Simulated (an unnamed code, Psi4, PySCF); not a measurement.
# The cost of calculations on CHO2

CHO2 (SMILES O=[C]O) has 4 atoms, and is taken here as neutral and with spin multiplicity 2.

Neighbour distances: C–O 1.18 to 1.32 Å, O–H 0.98 Å. Single points, computed with the unnamed code. Settings: STO-3G (16 functions); unrestricted. Each one ran with 1 thread of an Arm Neoverse V1.

| Method | Energy (hartree) | Correlation energy (hartree) | Wall time | Notes |
| --- | --- | --- | --- | --- |
| PBE | −186.29933 | – | 1.2 s |  |
| revPBE | −186.46330 | – | 1.3 s |  |
| r²SCAN | −186.43451 | – | 3.3 s |  |
| HF | −185.58660 | – | 0.12 s |  |
| HSE06 | −186.31093 | – | 1.8 s |  |
| PBE0 | −186.31853 | – | 1.3 s |  |
| ωB97M-V | −186.49456 | – | 17 s |  |
| B2PLYP | −186.24493 | – | 1.4 s | 3 frozen orbitals |
| MP2 | −185.73480 | −0.14820 | 0.12 s | 3 frozen orbitals |
| RPA@PBE | −185.83910 | −0.27741 | 1.4 s | 3 frozen orbitals |
| CCSD(T) | −185.76060 | −0.17400 | 0.24 s | 3 frozen orbitals |
| CCSDT | −185.76195 | −0.17535 | 1.0 s | 3 frozen orbitals |
| CCSDT(Q) | −185.76209 | −0.17549 | 1.4 s | 3 frozen orbitals |
| CCSDTQ | −185.76204 | −0.17543 | 75 s | 3 frozen orbitals |
| full CI | −185.76207 | – | 7.5 s | 3 frozen orbitals |

No ratio to PBE is drawn for the higher levels, because of different settings or searches for a lower state. CCSDTQ lies 1.44 millihartree below CCSD(T).

Neighbour distances at the start: C–O 1.18 to 1.32 Å, O–H 0.97 Å. Geometry optimisations, computed with the unnamed code. Settings: unrestricted.

| Method | Basis | Energy (hartree) | Correlation energy (hartree) | Dipole (D) | Wall time | Hardware | Notes |
| --- | --- | --- | --- | --- | --- | --- | --- |
| PBE-D4 | def2-TZVPP (107 functions) | −188.98690 | – | 1.99 | 3.9 s | 2 threads, AMD EPYC 9R45 (Zen 5) |  |
| r²SCAN-D4 | def2-TZVPP (107 functions) | −189.08963 | – | 2.04 | 7.1 s | 2 threads, AMD EPYC 9R45 (Zen 5) |  |
| B3LYP-D4 | def2-TZVPP (107 functions) | −189.18417 | – | 2.00 | 4.2 s | 2 threads, AMD EPYC 9R45 (Zen 5) |  |
| B2PLYP | def2-TZVPP (107 functions) | −189.05542 | – | – | 18 s | 2 threads, AMD EPYC 9R45 (Zen 5) | 3 frozen orbitals |
| MP2 | def2-TZVPP (107 functions) | −188.81054 | −0.59643 | – | 9.7 s | 2 threads, Intel Xeon 6975P-C (Granite Rapids) | 3 frozen orbitals |
| CCSD(T) | cc-pV(T+d)Z | −188.83390 | −0.62938 | – | 4.0 min | 4 threads, Intel Xeon Platinum 8259CL (Cascade Lake) | 3 frozen orbitals |

No ratio to PBE-D4/def2-TZVPP is drawn for the higher levels, because of different hardware or settings or possibly different numbers of steps.

Neighbour distances: C–O 1.18 to 1.32 Å, O–H 0.98 Å. Single points, computed with PySCF 2.14.0. Settings: STO-6G (16 functions); unrestricted. Each one ran with 1 thread of an Arm Neoverse V1.

| Method | Energy (hartree) | Correlation energy (hartree) | Dipole (D) | Notes |
| --- | --- | --- | --- | --- |
| PBE | −188.10751 | – | 1.88 |  |
| r²SCAN | −188.24765 | – | 1.87 |  |
| PBE0 | −188.12123 | – | 1.84 |  |
| B2PLYP | −188.04975 | – | – | 3 frozen orbitals |
| MP2 | −187.52812 | −0.14868 | – | 3 frozen orbitals |
| CISD | −187.53838 | −0.15894 | – | 3 frozen orbitals |
| CCSD(T) | −187.55478 | −0.17534 | – | 3 frozen orbitals |
| CCSDT | −187.55621 | −0.17676 | – | 3 frozen orbitals |

CCSDT lies 1.43 millihartree below CCSD(T).

The geometry is the same as just above. Single points, run with Psi4 1.11. Settings: unrestricted.

| Method | Basis | Energy (hartree) | Correlation energy (hartree) | Dipole (D) | Hardware | Notes |
| --- | --- | --- | --- | --- | --- | --- |
| B3LYP | 6-31G* (47 functions) | −189.08721 | – | 1.99 | 1 thread, Intel Xeon Platinum 8581C (Emerald Rapids) | Cartesian functions; also forces |
| MP2 | pcSseg-1 (56 functions) | −188.60618 | −0.49905 | – | 1 thread, Intel Xeon Platinum 8581C (Emerald Rapids) | 3 frozen orbitals; density fitting; density fitting for correlation |
| CCSD | def2-TZVP (99 functions) | −188.81027 | −0.59635 | – | 1 thread, Intel Xeon Platinum 8375C (Ice Lake) | 3 frozen orbitals |

No ratio to B3LYP/6-31G* is drawn for MP2/pcSseg-1 or CCSD/def2-TZVP, since the runs differ in hardware or settings.

The CCSD/def2-TZVP run was launched with `psi4 --qcschema input.json -n 1 --memory 1600MB`.

Each time is the wall time of a single run on a shared host, where other jobs can slow it. The times of the unnamed code are those of a development build of December 2026. Unless noted, its times include a search for a lower state from other starts. Results belong to these settings; their convergence is not shown here.
